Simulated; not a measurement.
# How long does PBE0 take for C2H8GeO?

C2H8GeO has 12 atoms, and is taken here with a charge of −1 and with spin multiplicity 2. A run at the PBE0-D4/def2-TZVPD level (240 basis functions) finished in 20 s, on 4 threads of an Arm Neoverse V1, building on an earlier run. Every run below took under a minute.

Neighbour distances include: Ge–O 1.81 Å, Ge–C 1.95 Å, C–O 1.41 Å, Ge–H 1.56 Å. Single points, run with an electronic-structure code. Settings: def2-TZVPD (240 functions); unrestricted; no search from other starts; started from an earlier run. Each run used 4 threads of an Arm Neoverse V1.
- PBE-D4: 15 s; energy −2232.77449 hartree
- r²SCAN-D4: 31 s; energy −2233.17973 hartree
- PBE0-D4: 20 s; energy −2232.83754 hartree

No ratio to PBE-D4 is drawn for r²SCAN-D4 or PBE0-D4, because of a start from an earlier run. The highest filled level lies above zero in at least one run, where the extra charge is then held only by the finite basis.

The PBE0-D4 run was launched with `dft run in.yaml --threads 4 --pin off --events-out ev --progress --plain --max-ram 3916MiB`.

Times are wall-clock times, each measured once on a shared host, where other jobs can slow it. The program was a development build of December 2026, and later builds may differ in speed. Results belong to these settings; their convergence is not shown here.
